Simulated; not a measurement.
# C2H4O2S at 11 levels of theory: results, times and hardware

C2H4O2S (SMILES O=C(S)CO) has 9 atoms, and is taken here as neutral and with spin multiplicity 1. A run at the CCSD(T)/def2-TZVPP level (222 basis functions) needed 2.2 min, on 2 threads of an Arm Neoverse V2. Every run below took under five minutes.

Neighbour distances include: C–S 1.77 Å, C–O 1.20 to 1.39 Å, C–C 1.51 Å, S–H 1.34 Å. Single points, computed with an electronic-structure code. Hardware for each run: 2 threads of an Arm Neoverse V2.

| Method | Basis | Energy (hartree) | Correlation energy (hartree) | HOMO–LUMO gap (eV) | Dipole (D) | Wall time | Notes |
| --- | --- | --- | --- | --- | --- | --- | --- |
| LDA | def2-TZVPP (222 functions) | −624.20975 | – | 4.32 | – | 1.4 s |  |
| revPBE-D4 | def2-TZVPP (222 functions) | −627.24882 | – | 4.47 | – | 2.5 s |  |
| B97M-V | def2-TZVPP (222 functions) | −627.21869 | – | 5.25 | – | 11 s |  |
| r²SCAN-D4 | def2-TZVPP (222 functions) | −627.22188 | – | 5.00 | 1.89 | 5.5 s | also forces |
| HSE06-D4 | def2-TZVPP (222 functions) | −626.96039 | – | 6.24 | – | 3.5 s |  |
| LC-ωPBE | def2-TZVPP (222 functions) | −627.10759 | – | 12.18 | – | 2.9 s |  |
| PBE0-D4 | def2-TZVPP (222 functions) | −626.97901 | – | 7.03 | – | 3.2 s |  |
| PBE-QIDH | def2-TZVPP (222 functions) | −626.85150 | – | – | – | 6.5 s | 9 frozen orbitals |
| MP2 | def2-QZVPP (418 functions) | −626.48944 | −1.04613 | – | – | 22 s | 9 frozen orbitals |
| RPA@PBE | def2-TZVPP (222 functions) | −626.89257 | −1.53568 | – | – | 6.0 s | 9 frozen orbitals |
| CCSD(T) | def2-TZVPP (222 functions) | −626.46493 | −1.04328 | – | – | 2.2 min | 9 frozen orbitals |

With matching settings and hardware, PBE-QIDH/def2-TZVPP took about 4.7 times as long as LDA/def2-TZVPP, RPA@PBE/def2-TZVPP about 4.3 times and CCSD(T)/def2-TZVPP about 95 times. No ratio to LDA/def2-TZVPP is drawn for r²SCAN-D4/def2-TZVPP or MP2/def2-QZVPP, since the runs differ in settings.

The CCSD(T)/def2-TZVPP run was launched with `dft run in.yaml --threads 2 --pin off --events-out ev --progress --plain --max-ram 4352MiB`.

Each time is the wall time of a single run on a host shared with other jobs, which makes it rough. The times of the program are those of a development build of December 2026. Unless noted, its times include a search for a lower state from other starts. Results belong to these settings; their convergence is not shown here.
